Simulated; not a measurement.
Timings for CH2FSi2: HF and r²SCAN

CH2FSi2 (SMILES F[SiH]=C=[SiH]) has 6 atoms, and is taken here as neutral and with spin multiplicity 2. A run at the r²SCAN-D4/def2-SVP level (74 basis functions) needed 5.1 s, on 1 thread of an Arm Neoverse V1. Every run below took under ten seconds.

Neighbour distances: Si–F 1.62 Å, Si–C 1.75 to 1.77 Å, Si–H 1.46 to 1.48 Å. Single points, run with an electronic-structure code. Settings: unrestricted. Each run used 1 thread of an Arm Neoverse V1.

Method     Basis                    Energy (hartree)  Wall time  Notes
r²SCAN-D4  def2-SVP (74 functions)  −717.61907        5.1 s      no search from other starts
HF         STO-3G (30 functions)    −707.60421        1.0 s

No cost ratio is given, since the runs differ in settings. ⟨S²⟩ of the unrestricted determinant reaches 2.13, against 0.75 for a pure spin state.

The r²SCAN-D4/def2-SVP run was launched with:
    dft run input.yaml --threads 1 --pin off --max-ram 2610MiB --events-out events.jsonl --progress --plain --runs-dir runs

Each time is the wall time of a single run on a shared host, where other jobs can slow it. The program was a development build of December 2026, and later builds may differ in speed. Unless noted, its times include a search for a lower state from other starts. Results belong to these settings; their convergence is not shown here.
